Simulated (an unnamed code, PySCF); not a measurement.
# What KT2 and PBE0 cost for C5H5NO

C5H5NO (SMILES C#CC(=C)C(N)=O) has 12 atoms, and is taken here as neutral and with spin multiplicity 1. An NMR calculation at the PBE0/pcSseg-1 level (144 basis functions) took 20 s in PySCF, on 1 thread of an Arm Neoverse N1.

Neighbour distances include: C–O 1.21 Å, C–N 1.35 Å, C–C 1.20 to 1.50 Å, N–H 1.01 Å. NMR calculations, run with PySCF 2.14.0 (with in-house routines). Settings: density fitting. Each run used 1 thread of an Arm Neoverse N1.
- KT2 (Sadlej pVTZ, 213 functions): 83 s; mean C shielding 87.2 ppm, mean H shielding 26.02 ppm, HOMO–LUMO gap 3.54 eV
- PBE0 (pcSseg-1, 144 functions): 20 s; mean C shielding 63.7 ppm, mean H shielding 26.12 ppm, HOMO–LUMO gap 5.86 eV

No ratio is drawn from the two times, since the runs differ in settings.

Neighbour distances include: C–O 1.21 Å, C–N 1.35 Å, C–C 1.20 to 1.50 Å, N–H 1.01 Å. Single point, computed with the unnamed code. Settings: def2-SVP (123 functions); no search from other starts. r²SCAN-D4 result: energy −323.02198 hartree.

The r²SCAN-D4/def2-SVP run was launched with `dft run input.yaml --threads 2 --pin off --max-ram 4350MiB --events-out events.jsonl --progress --plain --runs-dir runs`.

Times are wall-clock times, each measured once on a shared host, where other jobs can slow it. The results hold for the settings shown, and need not be converged.
